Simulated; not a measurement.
# W4S7 at 3 levels of theory: results, times and hardware

W4S7 has 11 atoms, and is taken here with a charge of −1 and with spin multiplicity 2. A run at the PBE0-D4/def2-SVP level (254 basis functions) took 51 s, on 4 threads of an AMD EPYC 7B13 (Zen 3). Every run below took under a minute.

Neighbour distances: W–W 2.54 to 2.99 Å, W–S 2.18 to 2.49 Å. Single points, run with an electronic-structure code. Settings: def2-SVP (254 functions); unrestricted; no search from other starts; core potential. Hardware for each run: 4 threads of an AMD EPYC 7B13 (Zen 3).

| Method | Energy (hartree) | Wall time | Notes |
| --- | --- | --- | --- |
| PBE-D4 | −3054.59856 | 21 s | started from an earlier run |
| r²SCAN-D4 | −3055.53616 | 50 s | started from an earlier run |
| PBE0-D4 | −3054.54958 | 51 s |  |

No ratio to PBE-D4 is drawn for r²SCAN-D4 or PBE0-D4, because of different settings or a start from an earlier run.

The PBE0-D4 run was launched with `dft run in.yaml --threads 4 --pin off --events-out ev --progress --plain --max-ram 6963MiB`.

Each time is the wall time of a single run on a shared host, where other jobs can slow it. The program was a development build of December 2026, and later builds may differ in speed. The results hold for the settings shown, and need not be converged.
